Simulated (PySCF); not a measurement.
What ωB97X and CAM-B3LYP cost for CHNTl

CHNTl has 4 atoms, and is taken here with a charge of +3 and with spin multiplicity 1. A run at the CAM-B3LYP level (59 basis functions) took 7.4 s in PySCF, on 2 threads of an Intel Xeon at 2.5 GHz (Skylake/Cascade Lake), building on an earlier run. Every run below took under ten seconds.

Neighbour distances: Tl–N 2.05 Å, C–N 1.16 Å, C–H 1.14 Å. Single points with forces, run with PySCF 2.14.0. Settings: Tl def2-SVP with ECP60, N def2-SVP, C def2-SVP, H def2-SVP (59 functions); density fitting; started from an earlier run. Each one ran with 2 threads of an Intel Xeon at 2.5 GHz (Skylake/Cascade Lake).

Method     Energy (hartree)  HOMO–LUMO gap (eV)  Wall time
CAM-B3LYP  −264.07229        5.23                7.4 s
ωB97X      −264.18018        7.65                7.6 s

No cost ratio is given, because of a start from an earlier run.

The CAM-B3LYP run was launched with:
    OMP_NUM_THREADS=2 python run.py

Times are wall-clock times, each measured once on a host shared with other jobs, which makes it rough. Results belong to these settings; their convergence is not shown here.
